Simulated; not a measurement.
# How long does MP2 take for As4Se3?

As4Se3 has 7 atoms, and is taken here with a charge of +1 and with spin multiplicity 2. A run at the MP2/def2-SVP level (224 basis functions) finished in 58 s, on 4 threads of an Arm Neoverse V1, building on an earlier run. Every run below took under a minute.

Neighbour distances: As–Se 2.38 to 2.43 Å, As–As 2.46 to 2.69 Å. Single points, computed with an electronic-structure code. Settings: unrestricted; no search from other starts. Each run used 4 threads of an Arm Neoverse V1.

| Method | Basis | Energy (hartree) | Correlation energy (hartree) | Wall time | Notes |
| --- | --- | --- | --- | --- | --- |
| PBE-D4 | def2-SVP (224 functions) | −16143.74496 | – | 14 s | started from an earlier run; also forces |
| r²SCAN-D4 | def2-SVP (224 functions) | −16146.08582 | – | 31 s | started from an earlier run |
| HF | 6-31G (189 functions) | −16133.60763 | – | 43 s |  |
| B3LYP-D4 | 6-31G (189 functions) | −16145.76874 | – | 24 s |  |
| PBE0-D4 | def2-SVP (224 functions) | −16144.19049 | – | 45 s | started from an earlier run |
| r²SCAN0-D4 | def2-SVP (224 functions) | −16145.97776 | – | 52 s | started from an earlier run |
| MP2 | def2-SVP (224 functions) | −16135.80509 | −1.61515 | 58 s | 63 frozen orbitals; started from an earlier run |

At the same numerical settings on the same kind of machine, B3LYP-D4/6-31G took about 0.55 times as long as HF/6-31G. A ratio under one can come from fewer iterations or a quieter host. No ratio to HF/6-31G is drawn for PBE0-D4/def2-SVP, r²SCAN0-D4/def2-SVP or MP2/def2-SVP, since the runs differ in settings.

The MP2/def2-SVP run was launched with `dft run in.yaml --threads 4 --pin off --events-out ev --progress --plain --max-ram 6963MiB`.

Times are wall-clock times, each measured once on a host shared with other jobs, which makes it rough. The times of the program are those of a development build of December 2026. The results hold for the settings shown, and need not be converged.
